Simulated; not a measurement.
# Timings for As3P5: PBE, PBE0 and more

As3P5 has 8 atoms, and is taken here with a charge of −1 and with spin multiplicity 2. A run at the PBE0-D4/def2-TZVPD level (377 basis functions) finished in 66 s, on 4 threads of an Arm Neoverse V2, building on an earlier run. Every run below took under five minutes.

Neighbour distances: As–As 2.40 Å, As–P 2.29 to 2.41 Å, P–P 2.26 to 2.34 Å. Single points, run with an electronic-structure code. Settings: def2-TZVPD (377 functions); unrestricted; no search from other starts; started from an earlier run. Each one ran with 4 threads of an Arm Neoverse V2.
- PBE-D4 (also forces): 29 s; energy −8412.95313 hartree
- r²SCAN-D4: 66 s; energy −8414.53864 hartree
- PBE0-D4: 66 s; energy −8413.25629 hartree

No ratio to PBE-D4 is drawn for r²SCAN-D4 or PBE0-D4, since the runs differ in settings.

The PBE0-D4 run was launched with `dft run in.yaml --threads 4 --pin off --events-out ev --progress --plain --max-ram 6963MiB`.

Each time is the wall time of a single run on a shared host, where other jobs can slow it. The program was a development build of December 2026, and later builds may differ in speed. Results belong to these settings; their convergence is not shown here.
